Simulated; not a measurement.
# Timings for SiH5O4F: PBE and PBE0

SiH5O4F has 11 atoms, and is taken here as neutral and with spin multiplicity 1. A geometry optimisation at the PBE0/def2-SVP level (113 basis functions) needed 56 s, on 4 threads of an Arm Neoverse V2.

Neighbour distances at the start: Si–F 1.61 Å, Si–O 1.63 to 1.65 Å, O–H 0.96 to 0.98 Å. No bond of normal length joins SiH3O3F and H2O, which come within 1.93 Å. Geometry optimisation, run with an electronic-structure code. Settings: def2-SVP (113 functions). PBE0 took 56 s on 4 threads of an Arm Neoverse V2. Result: energy −692.51946 hartree, dipole 1.92 D.

Neighbour distances at the start: Si–F 1.62 Å, Si–O 1.65 to 1.68 Å, O–H 0.97 to 0.99 Å. No bond of normal length joins SiH3O3F and H2O, which come within 2.01 Å. Geometry optimisation, computed with an electronic-structure code. Settings: def2-SVP (113 functions). PBE took 19 s on 4 threads of an Arm Neoverse V1. Result: energy −692.47522 hartree, dipole 1.88 D.

The PBE0 run was launched with `dft run input.yaml --threads 4 --pin off --max-ram 5120MiB --backend cpu --events-out ev --progress --plain --runs-dir out`.

Times are wall-clock times, each measured once on a shared host, where other jobs can slow it. The times of the program are those of a development build of December 2026. Unless noted, its times include a search for a lower state from other starts. Results belong to these settings; their convergence is not shown here.
